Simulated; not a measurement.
The cost of calculations on C2H7ClOSi

C2H7ClOSi (SMILES CC(Cl)O[SiH3]) has 12 atoms, and is taken here as neutral and with spin multiplicity 3, which need not be its ground state. A run at the RPA@HSE06/def2-mTZVP level (127 basis functions) needed 28 s, on 4 threads of an Arm Neoverse V1.

Neighbour distances include: C–Cl 1.82 Å, Si–O 1.66 Å, C–O 1.38 Å, C–C 1.50 Å. Single point, run with an electronic-structure code. Settings: def2-SVPD (170 functions); unrestricted. wPBEh took 40 s on 4 threads of an Arm Neoverse V1. Result: energy −904.38867 hartree.

Another geometry was used too. Neighbour distances include: C–Cl 1.68 Å, Si–O 1.53 Å, C–O 1.27 Å, C–C 1.38 Å. The geometry need not be a minimum. Single point, run with an electronic-structure code. Settings: def2-mTZVP (127 functions); restricted open-shell. RPA@HSE06 (13 frozen orbitals) took 28 s on 4 threads of an Arm Neoverse V1. Result: energy −903.81964 hartree, correlation energy −1.08489 hartree.

The RPA@HSE06/def2-mTZVP run was launched with:
    dft run in.yaml --threads 4 --pin off --events-out ev --progress --plain --max-ram 10444MiB

Each time is the wall time of a single run on a shared host, where other jobs can slow it. The program was a development build of December 2026, and later builds may differ in speed. Unless noted, its times include a search for a lower state from other starts. The results hold for the settings shown, and need not be converged.
